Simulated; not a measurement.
What PBEsol and r²SCAN cost for BaSi

The system is a crystal of composition BaSi. A relaxation at fixed volume at the r²SCAN+rVV10 level (4 atoms, 6×6×6 k mesh) needed 18 s, on 4 threads of an AMD EPYC 7R43 (Zen 3). Every run below took under a minute.

Starting cell: 4 atoms, space group Cmcm, edges of 6.392, 6.392 and 4.053 Å, angles of 90°, 90° and 134.9°, 29.32 Å³ per atom. Relaxations at fixed volume, run with an electronic-structure code. Settings: a 6×6×6 k mesh; no spin polarisation. Hardware for each run: 4 threads of an AMD EPYC 7R43 (Zen 3).

Method         Basis        Gap (eV)  Wall time
PBEsol-D3(BJ)  PAW, 420 eV  none      5.6 s
r²SCAN+rVV10   PAW, 500 eV  none      18 s

No cost ratio is given, since the runs differ in settings.

The r²SCAN+rVV10 run was launched with:
    dft run input.yaml --threads 4 --pin off --max-ram 8192MiB --backend cpu --events-out ev --progress --plain --runs-dir out

Times are wall-clock times, each measured once on a shared host, where other jobs can slow it. The times of the program are those of a development build of December 2026. The results hold for the settings shown, and need not be converged.
